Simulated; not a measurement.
# What HF and r²SCAN cost for Si2H3Cl2

Si2H3Cl2 (SMILES Cl[SiH+][SiH2]Cl) has 7 atoms, and is taken here with a charge of +1 and with spin multiplicity 1. A run at the r²SCAN-D4/def2-SVP level (87 basis functions) took 1.5 s, on 1 thread of an Intel Xeon 6975P-C (Granite Rapids).

Neighbour distances: Si–Cl 1.96 to 1.98 Å, Si–Si 2.41 Å, Si–H 1.46 to 1.47 Å. Single points, run with an electronic-structure code. Each run used 1 thread of an Intel Xeon 6975P-C (Granite Rapids).
- r²SCAN-D4 (def2-SVP, 87 functions; no search from other starts): 1.5 s; energy −1500.36692 hartree, HOMO–LUMO gap 3.08 eV
- HF (STO-3G, 39 functions): 0.20 s; energy −1481.98363 hartree

No ratio is drawn from the two times, since the runs differ in settings.

The r²SCAN-D4/def2-SVP run was launched with `dft run input.yaml --threads 1 --pin off --max-ram 2610MiB --events-out events.jsonl --progress --plain --runs-dir runs`.

Each time is the wall time of a single run on a host shared with other jobs, which makes it rough. The times of the program are those of a development build of December 2026. Unless noted, its times include a search for a lower state from other starts. Results belong to these settings; their convergence is not shown here.
